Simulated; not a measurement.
# How long does r²SCAN take for GeSi3O8?

The system is a periodic cell of composition GeSi3O8. A run at the r²SCAN level (72 atoms, 1×1×1 shifted k mesh) took 4.0 s, on one NVIDIA GB300 GPU and 8 threads of an Arm Neoverse V2. Every run below took under a minute.

Cell: 72 atoms, space group P1, edges of 8.511, 8.505 and 8.193 Å, angles of 90°, 8.24 Å³ per atom. Single point with forces, populations and analysis of states, computed with an electronic-structure code. Settings: plane waves to 500 eV with PAW; a 1×1×1 shifted k mesh; no spin polarisation; symmetry off. r²SCAN took 4.0 s on one NVIDIA GB300 GPU and 8 threads of an Arm Neoverse V2. Result: gap 5.52 eV, largest force 0.130 eV/Å.

Starting cell: 72 atoms, space group P1, edges of 8.505, 8.505 and 8.190 Å, angles of 90°, 8.23 Å³ per atom. Relaxation of the atoms and part of the cell, computed with an electronic-structure code. Further output: populations. Settings: plane waves to 420 eV with PAW; a 1×1×1 shifted k mesh; no spin polarisation; symmetry off. PBEsol took 10 s on one NVIDIA GB300 GPU and 8 threads of an Arm Neoverse V2. Result: relaxed volume 8.24 Å³/atom, gap 4.67 eV.

The r²SCAN run was launched with `dft run in.yaml --threads 8 --pin off --max-ram 118750MiB --runs-dir r --events-out ev --progress --plain --backend cuda --devices 0,`.

Times are wall-clock times, each measured once on a host shared with other jobs, which makes it rough. Other jobs may have used the GPU too. The program was a development build of December 2026, and later builds may differ in speed. Gaps are read on the k mesh, which can miss the band edges. The 1×1×1 mesh is coarse, and a denser one would cost more. The results hold for the settings shown, and need not be converged.
